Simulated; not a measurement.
# How long does CCSD(T) take for MgSnOBrF?

MgSnOBrF has 5 atoms, and is taken here as neutral and with spin multiplicity 1. A run at the CCSD(T)/def2-SVP level (104 basis functions) took 17 s, on 2 threads of an Arm Neoverse V2.

Neighbour distances include: Sn–Br 2.82 Å, Mg–Sn 3.23 Å, Sn–O 1.96 Å, Mg–Br 2.67 Å. Single points, computed with an electronic-structure code. Settings: core potential. Hardware for each run: 2 threads of an Arm Neoverse V2.

| Method | Basis | Energy (hartree) | Correlation energy (hartree) | HOMO–LUMO gap (eV) | Dipole (D) | Wall time | Notes |
| --- | --- | --- | --- | --- | --- | --- | --- |
| PBE0 | def2-TZVPD (228 functions) | −3163.33228 | – | 5.18 | 6.65 | 12 s | also forces |
| MP2 | def2-TZVPP (192 functions) | −3161.24748 | −1.27538 | – | – | 4.8 s | 16 frozen orbitals |
| CCSD(T) | def2-SVP (104 functions) | −3160.12360 | −0.76605 | – | – | 17 s | 16 frozen orbitals |

No ratio to PBE0/def2-TZVPD is drawn for MP2/def2-TZVPP or CCSD(T)/def2-SVP, since the runs differ in settings.

Another geometry was used too. Neighbour distances include: Sn–Br 3.20 Å, Mg–Sn 2.87 Å, Sn–O 1.87 Å, Mg–Br 2.41 Å. Single point, computed with an electronic-structure code. Settings: def2-SVP (104 functions); no search from other starts; core potential. r²SCAN-D4 took 2.3 s on 2 threads of an Arm Neoverse V2. Result: energy −3163.23514 hartree.

The CCSD(T)/def2-SVP run was launched with `dft run input.yaml --threads 2 --pin off --max-ram 4350MiB --events-out events.jsonl --progress --plain --runs-dir runs`.

Each time is the wall time of a single run on a host shared with other jobs, which makes it rough. The program was a development build of December 2026, and later builds may differ in speed. Unless noted, its times include a search for a lower state from other starts. Results belong to these settings; their convergence is not shown here.
